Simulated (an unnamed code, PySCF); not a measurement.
# How long does PBE0 take for C3H10BNO?

C3H10BNO (SMILES BN=C.COC) has 16 atoms, and is taken here as neutral and with spin multiplicity 1. An NMR calculation at the PBE0/pcSseg-1 level (152 basis functions) finished in 24 s in PySCF, on 1 thread of an Arm Neoverse V1.

Neighbour distances include: C–O 1.41 Å, C–N 1.24 Å, B–N 1.33 Å, C–H 1.09 to 1.10 Å. No bond of normal length joins CH4BN and C2H6O, which come within 2.49 Å. Single points, run with the unnamed code. Each one ran with 4 threads of an Arm Neoverse V1.

| Method | Basis | Energy (hartree) | Notes |
| --- | --- | --- | --- |
| r²SCAN-D4 | def2-SVP (134 functions) | −274.75293 | no search from other starts |
| HF | STO-3G (40 functions) | −269.94857 |  |

Another geometry was used too. Neighbour distances include: C–O 1.41 Å, C–N 1.24 Å, B–N 1.33 Å, C–H 1.09 to 1.10 Å. No bond of normal length joins CH4BN and C2H6O, which come within 2.52 Å. NMR calculation with field gradients and fields on a grid, computed with PySCF 2.14.0 (with in-house routines). Settings: pcSseg-1 (152 functions); density fitting. PBE0 took 24 s on 1 thread of an Arm Neoverse V1. Result: mean C shielding 98.4 ppm, mean H shielding 27.12 ppm, HOMO–LUMO gap 6.60 eV.

The r²SCAN-D4/def2-SVP run was launched with `dft run input.yaml --threads 4 --pin off --max-ram 7830MiB --events-out events.jsonl --progress --plain --runs-dir runs`.

Times are wall-clock times, each measured once on a shared host, where other jobs can slow it. The unnamed code was a development build of December 2026. Results belong to these settings; their convergence is not shown here.
